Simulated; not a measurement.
# Ta2: results and run times by method

Ta2 has 2 atoms, and is taken here as neutral and with spin multiplicity 7, which need not be its ground state. A run at the B2PLYP/def2-QZVPP level (162 basis functions) needed 38 s, on one NVIDIA H100 GPU and 2 threads of an AMD EPYC 7R13 (Zen 3).

Neighbour distances: Ta–Ta 2.42 Å. Single points, computed with an electronic-structure code. Settings: unrestricted; core potential.

| Method | Basis | Energy (hartree) | Correlation energy (hartree) | Wall time | Hardware | Notes |
| --- | --- | --- | --- | --- | --- | --- |
| BLYP | def2-SVP (64 functions) | −113.72808 | – | 40 s | 1 thread, Arm Neoverse V2 |  |
| PBE | def2-SVP (64 functions) | −113.82233 | – | 34 s | 1 thread, Arm Neoverse V2 |  |
| r²SCAN | def2-SVP (64 functions) | −113.80356 | – | 91 s | 1 thread, Arm Neoverse V2 | also forces |
| HF | def2-SVP (64 functions) | −112.53373 | – | 16 s | 1 thread, Arm Neoverse V2 |  |
| B3LYP | def2-SVP (64 functions) | −113.77825 | – | 21 s | 1 thread, Arm Neoverse V2 |  |
| HSE06 | def2-SVP (64 functions) | −113.71596 | – | 39 s | 1 thread, Arm Neoverse V2 |  |
| PBE0 | def2-SVP (64 functions) | −113.71529 | – | 15 s | 1 thread, Arm Neoverse V2 | also forces |
| B2PLYP | def2-SVP (64 functions) | −113.34927 | – | 52 s | 1 thread, Arm Neoverse V2 | 8 frozen orbitals |
| B2PLYP | def2-QZVPP (162 functions) | −113.38669 | – | 38 s | 1 × NVIDIA H100 + 2 threads, AMD EPYC 7R13 (Zen 3) | 8 frozen orbitals |
| RPA@PBE | def2-SVP (64 functions) | −112.86487 | −0.39948 | 32 s | 1 thread, Arm Neoverse V2 | 8 frozen orbitals |

No ratio to PBE/def2-SVP is drawn for the higher levels, because of different hardware or settings or searches for a lower state. ⟨S²⟩ of the unrestricted determinant reaches 12.81, against 12.00 for a pure spin state.

The B2PLYP/def2-QZVPP run was launched with `dft run in.yaml --threads 2 --pin off --events-out ev --progress --plain --max-ram 24576MiB --backend cuda --devices 0, --max-vram 18GiB`.

Each time is the wall time of a single run on a shared host, where other jobs can slow it. Other jobs may have used the GPU too. The program was a development build of December 2026, and later builds may differ in speed. Unless noted, its times include a search for a lower state from other starts. The results hold for the settings shown, and need not be converged.
